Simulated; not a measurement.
# MoHSOF3: results and run times by method

MoHSOF3 has 7 atoms, and is taken here with a charge of +1 and with spin multiplicity 2. A run at the CCSD(T)/def2-TZVPP level (236 basis functions) finished in 50 s, on one NVIDIA H100 GPU and 2 threads of an AMD EPYC 7R13 (Zen 3). Every run below took under five minutes.

Neighbour distances: Mo–S 2.07 Å, Mo–F 1.84 to 1.85 Å, Mo–O 1.85 Å, O–H 0.96 Å. Single points, run with an electronic-structure code. Settings: unrestricted; core potential.

| Method | Basis | Energy (hartree) | Correlation energy (hartree) | Wall time | Hardware | Notes |
| --- | --- | --- | --- | --- | --- | --- |
| PBE-D4 | def2-TZVPP (236 functions) | −841.29589 | – | 30 s | 2 threads, AMD EPYC 7R13 (Zen 3) |  |
| r²SCAN-D4 | def2-TZVPP (236 functions) | −841.63209 | – | 47 s | 2 threads, AMD EPYC 7R13 (Zen 3) |  |
| B3LYP-D4 | def2-TZVPP (236 functions) | −841.79339 | – | 31 s | 2 threads, AMD EPYC 7R13 (Zen 3) |  |
| PBE0-D4 | def2-TZVPP (236 functions) | −841.22630 | – | 37 s | 2 threads, AMD EPYC 7R13 (Zen 3) |  |
| ωB97M-V | def2-TZVPP (236 functions) | −841.51807 | – | 1.7 min | 2 threads, AMD EPYC 7R13 (Zen 3) |  |
| B2PLYP | def2-TZVPP (236 functions) | −841.33458 | – | 41 s | 2 threads, AMD EPYC 7R13 (Zen 3) | 9 frozen orbitals |
| MP2 | def2-QZVPP (409 functions) | −840.60800 | −1.83908 | 31 s | 1 × NVIDIA H100 + 2 threads, AMD EPYC 7R13 (Zen 3) | 9 frozen orbitals |
| CCSD(T) | def2-TZVPP (236 functions) | −840.50810 | −1.77520 | 50 s | 1 × NVIDIA H100 + 2 threads, AMD EPYC 7R13 (Zen 3) | 9 frozen orbitals |

No ratio to PBE-D4/def2-TZVPP is drawn for the higher levels, because of different hardware or settings or searches for a lower state. ⟨S²⟩ of the unrestricted determinant reaches 1.27, against 0.75 for a pure spin state. The T1 diagnostic reaches 0.050, so coupled cluster is less dependable here than usual.

The CCSD(T)/def2-TZVPP run was launched with `dft run in.yaml --threads 2 --pin off --events-out ev --progress --plain --max-ram 22528MiB --backend cuda --devices 0, --max-vram 18GiB`.

Times are wall-clock times, each measured once on a host shared with other jobs, which makes it rough. Other jobs may have used the GPU too. The times of the program are those of a development build of December 2026. Unless noted, its times include a search for a lower state from other starts. The results hold for the settings shown, and need not be converged.
